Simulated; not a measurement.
# The cost of calculations on C4H6F8O3Ru

C4H6F8O3Ru (SMILES [OH][Ru]([OH])(<-[OH2])([C](F)(F)C(F)F)[C](F)(F)C(F)F) has 22 atoms, and is taken here as neutral and with spin multiplicity 1. A run at the B2PLYP/def2-TZVP level (541 basis functions) finished in 28 s, on 8 threads of an Intel Xeon Platinum 8375C (Ice Lake).

Neighbour distances include: Ru–O 1.86 to 2.35 Å, Ru–C 2.00 to 2.03 Å, C–F 1.36 to 1.40 Å, C–C 1.54 Å. Single points, run with an electronic-structure code. Settings: def2-TZVP (541 functions); core potential.

| Method | Energy (hartree) | Wall time | Hardware | Notes |
| --- | --- | --- | --- | --- |
| PBE0-D4 | −1274.73071 | 9.6 s | 8 threads, Intel Xeon 6975P-C (Granite Rapids) |  |
| B2PLYP | −1275.07445 | 28 s | 8 threads, Intel Xeon Platinum 8375C (Ice Lake) | 15 frozen orbitals; no search from other starts |

No ratio is drawn from the two times, since the runs differ in hardware and settings.

Another geometry was used too. Neighbour distances include: Ru–O 1.84 to 2.35 Å, Ru–C 1.99 to 2.02 Å, C–F 1.34 to 1.38 Å, C–C 1.53 Å. Single point, computed with an electronic-structure code. Settings: def2-SVP (271 functions); no search from other starts; core potential. r²SCAN-D4 took 2.3 s on 8 threads of an Intel Xeon 6975P-C (Granite Rapids). Result: energy −1273.98533 hartree, HOMO–LUMO gap 1.35 eV.

The B2PLYP/def2-TZVP run was launched with `dft run input.yaml --threads 8 --pin off --max-ram 27840MiB --events-out events.jsonl --progress --plain --runs-dir runs`.

Times are wall-clock times, each measured once on a host shared with other jobs, which makes it rough. The program was a development build of December 2026, and later builds may differ in speed. Unless noted, its times include a search for a lower state from other starts. Results belong to these settings; their convergence is not shown here.
